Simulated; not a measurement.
# What PBE and r²SCAN cost for VSe

The system is a crystal of composition VSe. A run at the r²SCAN+U level (2 atoms, 6×6×5 k mesh) took 1.8 min, on 2 threads of an Arm Neoverse N1. Every run below took under five minutes.

Cell: 2 atoms, space group P-6m2, edges of 3.689, 3.689 and 3.600 Å, angles of 90°, 90° and 120°, 21.21 Å³ per atom. Single points with forces and stress, run with an electronic-structure code. Settings: spin-polarised.
- PBE (plane waves to 420 eV with PAW; 8×8×7 mesh): 6.0 s on 2 threads of an Arm Neoverse V1; no gap, pressure −8.0 GPa, largest force 0.000 eV/Å, net moment 3.00 μB
- r²SCAN+U (plane waves to 500 eV with PAW; 6×6×5 mesh; U = 2.5 eV on V; also populations and fields on a grid): 1.8 min on 2 threads of an Arm Neoverse N1; gap 0.88 eV, pressure −1.4 GPa, largest force 0.639 eV/Å, net moment 3.00 μB

No ratio is drawn from the two times, since the runs differ in hardware and settings.

The r²SCAN+U run was launched with `dft run input.yaml --threads 2 --pin off --max-ram 3072MiB --backend cpu --events-out ev --progress --plain --runs-dir out`.

Times are wall-clock times, each measured once on a host shared with other jobs, which makes it rough. The times of the program are those of a development build of December 2026. With spin, its times can include a search for a lower state. Gaps are read on the k mesh, which can miss the band edges. The results hold for the settings shown, and need not be converged.
